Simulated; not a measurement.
# Timings for SbN2H4OCl: r²SCAN, CCSD(T) and more

SbN2H4OCl (SMILES N[NH][Sb]([OH])[Cl]) has 9 atoms, and is taken here as neutral and with spin multiplicity 1. A run at the CCSD(T)/def2-SVP level (106 basis functions) needed 18 s, on 2 threads of an Arm Neoverse V2.

Neighbour distances include: Sb–Cl 2.42 Å, Sb–O 1.98 Å, Sb–N 2.02 Å, N–N 1.39 Å. Single points, computed with an electronic-structure code. Settings: core potential. Each run used 2 threads of an Arm Neoverse V2.

| Method | Basis | Energy (hartree) | Correlation energy (hartree) | HOMO–LUMO gap (eV) | Dipole (D) | Wall time | Notes |
| --- | --- | --- | --- | --- | --- | --- | --- |
| PBE0 | def2-TZVPD (252 functions) | −887.36999 | – | 5.44 | 1.59 | 14 s | also forces |
| MP2 | def2-TZVPP (241 functions) | −886.17257 | −1.20745 | – | – | 8.1 s | 12 frozen orbitals |
| CCSD(T) | def2-SVP (106 functions) | −885.39437 | −0.84014 | – | – | 18 s | 12 frozen orbitals |

No ratio to PBE0/def2-TZVPD is drawn for MP2/def2-TZVPP or CCSD(T)/def2-SVP, since the runs differ in settings.

Another geometry was used too. Neighbour distances include: Sb–Cl 2.36 Å, Sb–O 1.98 Å, Sb–N 2.08 Å, N–N 1.41 Å. Single point, run with an electronic-structure code. Settings: def2-SVP (106 functions); no search from other starts; core potential. r²SCAN-D4 took 2.5 s on 2 threads of an Arm Neoverse V2. Result: energy −887.27651 hartree, HOMO–LUMO gap 3.48 eV.

The CCSD(T)/def2-SVP run was launched with `dft run input.yaml --threads 2 --pin off --max-ram 4350MiB --events-out events.jsonl --progress --plain --runs-dir runs`.

Times are wall-clock times, each measured once on a host shared with other jobs, which makes it rough. The times of the program are those of a development build of December 2026. Unless noted, its times include a search for a lower state from other starts. The results hold for the settings shown, and need not be converged.
